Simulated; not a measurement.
# VOCl: results and run times by method

The system is a crystal of composition VOCl. A run at the r²SCAN level (6 atoms, 10×10×4 k mesh) finished in 1.8 min, on 1 thread of an Arm Neoverse V2. Every run below took under five minutes.

Cell: 6 atoms, space group P4/nmm, edges of 3.379, 3.379 and 8.928 Å, angles of 90°, 16.99 Å³ per atom. Single points with forces, stress and populations, run with an electronic-structure code. Settings: a 10×10×4 k mesh; spin-polarised. Hardware for each run: 1 thread of an Arm Neoverse V2.

| Method | Basis | Gap (eV) | Pressure (GPa) | Largest force (eV/Å) | Net moment (μB) | Wall time | Notes |
| --- | --- | --- | --- | --- | --- | --- | --- |
| PBE | PAW, 420 eV | 0.15 | 0.0 | 0.001 | 4.00 | 2.1 min | also bands on a path, DOS and Bader charges |
| r²SCAN | PAW, 500 eV | 0.96 | −1.6 | 0.278 | 4.00 | 1.8 min |  |

No cost ratio is given, since the runs differ in settings.

The r²SCAN run was launched with `dft run input.yaml --threads 1 --pin off --max-ram 2560MiB --backend cpu --events-out ev --progress --plain --runs-dir out`.

Each time is the wall time of a single run on a host shared with other jobs, which makes it rough. The times of the program are those of a development build of December 2026. With spin, its times can include a search for a lower state. Gaps are read on the k mesh, which can miss the band edges. Some runs may not have reached the lowest state. Results belong to these settings; their convergence is not shown here.
